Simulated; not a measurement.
# The cost of calculations on Be30Cu2Te32

The system is a supercell of composition Be30Cu2Te32. A run at the HSE06 level (64 atoms, 1×1×1 shifted k mesh) needed 52 s, on one NVIDIA GB300 GPU and 8 threads of an Arm Neoverse V2.

Cell: 64 atoms, edges of 11.209 Å, angles of 90°, 22.01 Å³ per atom. Single points with forces, populations and analysis of states, run with an electronic-structure code. Settings: a 1×1×1 shifted k mesh; no spin polarisation; symmetry off. Hardware for each run: one NVIDIA GB300 GPU and 8 threads of an Arm Neoverse V2.

| Method | Basis | Gap (eV) | Largest force (eV/Å) | Wall time |
| --- | --- | --- | --- | --- |
| r²SCAN | PAW, 500 eV | 0.12 | 0.034 | 8.7 s |
| HSE06 | PAW, 420 eV | – | 0.265 | 52 s |

No cost ratio is given, since the runs differ in settings. At one k point in this cell, the results of HSE06 may be off.

The HSE06 run was launched with `dft run in.yaml --threads 8 --pin off --max-ram 118750MiB --runs-dir r --events-out ev --progress --plain --backend cuda --devices 0,`.

Times are wall-clock times, each measured once on a shared host, where other jobs can slow it. Other jobs may have used the GPU too. The program was a development build of December 2026, and later builds may differ in speed. Gaps lie between the cell's highest filled and lowest empty level on the k mesh. Results belong to these settings; their convergence is not shown here.
